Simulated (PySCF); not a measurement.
# Timings for C8H17AsO: KT3 and PBE0

C8H17AsO (SMILES CC(C)OC1CCC[AsH]C1) has 27 atoms, and is taken here as neutral and with spin multiplicity 1. An NMR calculation at the PBE0/pcSseg-1 level (279 basis functions) needed 3.5 min in PySCF, on 1 thread of an Arm Neoverse N1. Every run below took under five minutes.

Neighbour distances include: C–As 1.98 Å, C–O 1.41 Å, C–C 1.52 to 1.53 Å, As–H 1.53 Å. NMR calculations, computed with PySCF 2.14.0 (with in-house routines). Settings: pcSseg-1 (279 functions); density fitting. Each run used 1 thread of an Arm Neoverse N1.
- KT3: 3.2 min; mean C shielding 144.5 ppm, mean H shielding 29.60 ppm, HOMO–LUMO gap 5.51 eV
- PBE0 (also field gradients and fields on a grid): 3.5 min; mean C shielding 147.4 ppm, mean H shielding 29.60 ppm, HOMO–LUMO gap 7.46 eV

No ratio is drawn from the two times, since the runs differ in settings.

Each time is the wall time of a single run on a shared host, where other jobs can slow it. Results belong to these settings; their convergence is not shown here.
